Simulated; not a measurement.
# C2H5AlF2O: results and run times by method

C2H5AlF2O (SMILES CC(F)[O][AlH][F]) has 11 atoms, and is taken here as neutral and with spin multiplicity 1. A run at the r²SCAN-D4/def2-SVP level (113 basis functions) needed 2.0 s, on 2 threads of an Intel Xeon Platinum 8259CL (Cascade Lake). Every run below took under ten seconds.

Neighbour distances include: Al–F 1.65 Å, Al–O 1.65 Å, C–F 1.38 Å, C–O 1.36 Å. Single points, run with an electronic-structure code. Hardware for each run: 2 threads of an Intel Xeon Platinum 8259CL (Cascade Lake).

| Method | Basis | Energy (hartree) | HOMO–LUMO gap (eV) | Wall time | Notes |
| --- | --- | --- | --- | --- | --- |
| r²SCAN-D4 | def2-SVP (113 functions) | −596.13693 | 6.49 | 2.0 s | no search from other starts |
| HF | STO-3G (39 functions) | −586.73129 | – | 0.30 s |  |

No ratio is drawn from the two times, since the runs differ in settings.

The r²SCAN-D4/def2-SVP run was launched with `dft run input.yaml --threads 2 --pin off --max-ram 5220MiB --events-out events.jsonl --progress --plain --runs-dir runs`.

Each time is the wall time of a single run on a shared host, where other jobs can slow it. The program was a development build of December 2026, and later builds may differ in speed. Unless noted, its times include a search for a lower state from other starts. The results hold for the settings shown, and need not be converged.
